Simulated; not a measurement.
Timings for CH4FIOSi: BLYP, CCSD(T) and more

CH4FIOSi (SMILES FC(I)O[SiH3]) has 9 atoms, and is taken here as neutral and with spin multiplicity 1. A run at the CCSD(T)/def2-TZVPP level (241 basis functions) took 4.8 min, on 4 threads of an Arm Neoverse V1. Every run below took under five minutes.

Neighbour distances include: C–I 2.20 Å, Si–O 1.68 Å, C–F 1.36 Å, C–O 1.34 Å. Single points, run with an electronic-structure code. Settings: core potential. Each one ran with 4 threads of an Arm Neoverse V1.

Method        Basis                       Energy (hartree)  Correlation energy (hartree)  HOMO–LUMO gap (eV)  Dipole (D)  Wall time  Notes
BLYP-D4       def2-TZVPP (241 functions)  −802.82824        –                             4.16                –           2.3 s
revPBE-D4     def2-TZVPP (241 functions)  −802.83591        –                             4.28                –           2.3 s
B97M-V        def2-TZVPP (241 functions)  −802.75654        –                             4.79                –           12 s
r²SCAN-D4     def2-TZVPP (241 functions)  −802.89850        –                             4.71                1.59        5.5 s      also forces
CAM-B3LYP-D4  def2-TZVPP (241 functions)  −802.85744        –                             8.65                –           4.2 s
HSE06-D4      def2-TZVPP (241 functions)  −802.56150        –                             5.55                –           3.9 s
PBE0-D4       def2-TZVPP (241 functions)  −802.57955        –                             6.32                –           3.6 s
PBE-QIDH      def2-TZVPP (241 functions)  −802.30786        –                             –                   –           7.0 s      12 frozen orbitals
MP2           def2-QZVPP (443 functions)  −801.74797        −1.50813                      –                   –           22 s       12 frozen orbitals
RPA@PBE       def2-TZVPP (241 functions)  −802.00869        −1.85898                      –                   –           7.0 s      12 frozen orbitals
CCSD(T)       def2-TZVPP (241 functions)  −801.52803        −1.30841                      –                   –           4.8 min    12 frozen orbitals

At the same numerical settings on the same kind of machine, PBE-QIDH/def2-TZVPP took about 3.0 times as long as BLYP-D4/def2-TZVPP, RPA@PBE/def2-TZVPP about 3.0 times and CCSD(T)/def2-TZVPP about 120 times. No ratio to BLYP-D4/def2-TZVPP is drawn for r²SCAN-D4/def2-TZVPP or MP2/def2-QZVPP, since the runs differ in settings.

Each time is the wall time of a single run on a shared host, where other jobs can slow it. The times of the program are those of a development build of December 2026. Unless noted, its times include a search for a lower state from other starts. Results belong to these settings; their convergence is not shown here.
